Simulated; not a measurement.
# Timings for C4H8OS2: HF and r²SCAN

C4H8OS2 (SMILES C=CSSCOC) has 15 atoms, and is taken here as neutral and with spin multiplicity 1. A run at the r²SCAN-D4/def2-SVP level (146 basis functions) took 1.9 s, on 4 threads of an Intel Xeon Platinum 8175M (Skylake).

Neighbour distances include: S–S 2.03 Å, C–S 1.77 to 1.86 Å, C–O 1.37 to 1.41 Å, C–C 1.32 Å. Single points, computed with an electronic-structure code. Each one ran with 4 threads of an Intel Xeon Platinum 8175M (Skylake).

| Method | Basis | Energy (hartree) | Wall time | Notes |
| --- | --- | --- | --- | --- |
| r²SCAN-D4 | def2-SVP (146 functions) | −1028.19252 | 1.9 s | no search from other starts |
| HF | STO-3G (51 functions) | −1014.42852 | 0.26 s |  |

No ratio is drawn from the two times, since the runs differ in settings.

The r²SCAN-D4/def2-SVP run was launched with `dft run input.yaml --threads 4 --pin off --max-ram 7830MiB --events-out events.jsonl --progress --plain --runs-dir runs`.

Times are wall-clock times, each measured once on a host shared with other jobs, which makes it rough. The times of the program are those of a development build of December 2026. Unless noted, its times include a search for a lower state from other starts. Results belong to these settings; their convergence is not shown here.
